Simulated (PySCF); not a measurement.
# Timings for SOF4: PBE, MP2 and more

SOF4 has 6 atoms, and is taken here as neutral and with spin multiplicity 1. A run at the MP2/def2-QZVPP level (355 basis functions) took 15 s in PySCF, on 2 threads of an AMD EPYC (Zen 3). Every run below took under five minutes.

Neighbour distances: S–F 1.55 to 1.60 Å, S–O 1.41 Å. Single points, run with PySCF 2.14.0. Settings: density fitting. Each one ran with 2 threads of an AMD EPYC (Zen 3).

| Method | Basis | Energy (hartree) | Correlation energy (hartree) | HOMO–LUMO gap (eV) | Dipole (D) | Wall time | Notes |
| --- | --- | --- | --- | --- | --- | --- | --- |
| PBE-D4 | def2-TZVPP (197 functions) | −872.35299 | – | 6.11 | 1.19 | 26 s |  |
| SVWN5 | def2-TZVPP (197 functions) | −868.59664 | – | 6.01 | 1.18 | 15 s |  |
| r²SCAN-D4 | def2-TZVPP (197 functions) | −872.74299 | – | 6.91 | 1.22 | 37 s |  |
| B3LYP-D4 | def2-TZVPP (197 functions) | −872.96166 | – | 8.62 | 1.22 | 20 s |  |
| PBE0-D4 | def2-TZVPP (197 functions) | −872.36494 | – | 9.34 | 1.23 | 19 s |  |
| ωB97M-V | def2-TZVPP (197 functions) | −872.82595 | – | 14.20 | 1.26 | 82 s |  |
| B2PLYP | def2-TZVPP (197 functions) | −872.56860 | – | – | – | 24 s | 10 frozen orbitals |
| MP2 | def2-QZVPP (355 functions) | −871.88520 | −1.57897 | – | – | 15 s | 10 frozen orbitals |
| CCSD(T) | def2-SVP (88 functions) | −870.56018 | −1.11578 | – | – | 64 s | 10 frozen orbitals |

On like hardware and at like settings, r²SCAN-D4/def2-TZVPP took about 1.4 times as long as PBE-D4/def2-TZVPP, ωB97M-V/def2-TZVPP about 3.1 times and B2PLYP/def2-TZVPP about as long. No ratio to PBE-D4/def2-TZVPP is drawn for MP2/def2-QZVPP or CCSD(T)/def2-SVP, since the runs differ in settings.

The MP2/def2-QZVPP run was launched with `python input.py`.

Times are wall-clock times, each measured once on a shared host, where other jobs can slow it. Results belong to these settings; their convergence is not shown here.
